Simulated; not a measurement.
How long does CCSD(T) take for BeGeH2?

BeGeH2 has 4 atoms, and is taken here with a charge of +1 and with spin multiplicity 4, which need not be its ground state. A run at the CCSD(T)/def2-QZVPP level (185 basis functions) needed 98 s, on 1 thread of an Arm Neoverse V1. Every run below took under five minutes.

Neighbour distances: Be–Ge 2.16 Å, Ge–H 1.54 Å. Single points, computed with an electronic-structure code. Settings: def2-QZVPP (185 functions). Each one ran with 1 thread of an Arm Neoverse V1.

Method   Energy (hartree)  Correlation energy (hartree)  Wall time  Notes
BLYP     −2092.54684       –                             30 s       unrestricted
PBE      −2092.14559       –                             26 s       unrestricted
B97M-V   −2092.11815       –                             72 s       unrestricted
r²SCAN   −2092.47747       –                             30 s       unrestricted
HF       −2090.76948       –                             11 s       unrestricted
B3LYP    −2092.54497       –                             11 s       unrestricted
PBE0     −2092.20176       –                             10 s       unrestricted
ωB97M-V  −2092.34856       –                             32 s       unrestricted
B2PLYP   −2092.05130       –                             21 s       15 frozen orbitals; unrestricted
CCSD(T)  −2090.89418       −0.12685                      98 s       15 frozen orbitals; restricted open-shell

No ratio to PBE is drawn for the higher levels, because of different settings or searches for a lower state.

The CCSD(T) run was launched with:
    dft run in.yaml --threads 1 --pin off --events-out ev --progress --plain --max-ram 2393MiB

Times are wall-clock times, each measured once on a shared host, where other jobs can slow it. The program was a development build of December 2026, and later builds may differ in speed. Unless noted, its times include a search for a lower state from other starts. Results belong to these settings; their convergence is not shown here.
